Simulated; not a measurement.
# NaSi2OCl2 at 2 levels of theory: results, times and hardware

NaSi2OCl2 has 6 atoms, and is taken here as neutral and with spin multiplicity 2. A run at the r²SCAN-D4/def2-SVP level (101 basis functions) took 6.6 s, on 2 threads of an Arm Neoverse V1.

Neighbour distances include: Si–Cl 2.08 Å, Si–Si 2.67 Å, Na–Si 2.83 Å, Si–O 1.67 Å. Single points, computed with an electronic-structure code. Settings: unrestricted. Each one ran with 2 threads of an Arm Neoverse V1.
- r²SCAN-D4 (def2-SVP, 101 functions; no search from other starts): 6.6 s; energy −1736.26289 hartree
- HF (STO-3G, 50 functions): 0.76 s; energy −1714.17949 hartree

No cost ratio is given, since the runs differ in settings.

The r²SCAN-D4/def2-SVP run was launched with `dft run input.yaml --threads 2 --pin off --max-ram 4350MiB --events-out events.jsonl --progress --plain --runs-dir runs`.

Each time is the wall time of a single run on a shared host, where other jobs can slow it. The program was a development build of December 2026, and later builds may differ in speed. Unless noted, its times include a search for a lower state from other starts. The results hold for the settings shown, and need not be converged.
